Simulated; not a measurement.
# How long does CCSD(T) take for ZnNHSO?

ZnNHSO (SMILES N=[S+][O][Zn]) has 5 atoms, and is taken here with a charge of +1 and with spin multiplicity 2. A run at the CCSD(T)/def2-SVP level (82 basis functions) finished in 45 s, on 1 thread of an Arm Neoverse V1. Every run below took under a minute.

Neighbour distances: Zn–O 2.06 Å, S–O 1.51 Å, N–S 1.52 Å, N–H 1.03 Å. Single points, run with an electronic-structure code. Settings: unrestricted. Hardware for each run: 1 thread of an Arm Neoverse V1.

| Method | Basis | Energy (hartree) | Correlation energy (hartree) | Wall time | Notes |
| --- | --- | --- | --- | --- | --- |
| MP2 | def2-TZVPP (182 functions) | −2306.39122 | −1.37458 | 46 s | 12 frozen orbitals |
| CCSD(T) | def2-SVP (82 functions) | −2305.28077 | −0.83363 | 45 s | 12 frozen orbitals |

No ratio is drawn from the two times, since the runs differ in settings. ⟨S²⟩ of the unrestricted determinant reaches 1.18, against 0.75 for a pure spin state.

Another geometry was used too. Neighbour distances: Zn–O 2.00 Å, S–O 1.50 Å, N–S 1.46 Å, N–H 1.00 Å. Single point, computed with an electronic-structure code. Settings: def2-SVP (82 functions); unrestricted; no search from other starts. r²SCAN-D4 took 4.8 s on 1 thread of an Arm Neoverse V1. Result: energy −2307.23228 hartree.

The CCSD(T)/def2-SVP run was launched with `dft run input.yaml --threads 1 --pin off --max-ram 2610MiB --events-out events.jsonl --progress --plain --runs-dir runs`.

Times are wall-clock times, each measured once on a host shared with other jobs, which makes it rough. The times of the program are those of a development build of December 2026. Unless noted, its times include a search for a lower state from other starts. Results belong to these settings; their convergence is not shown here.
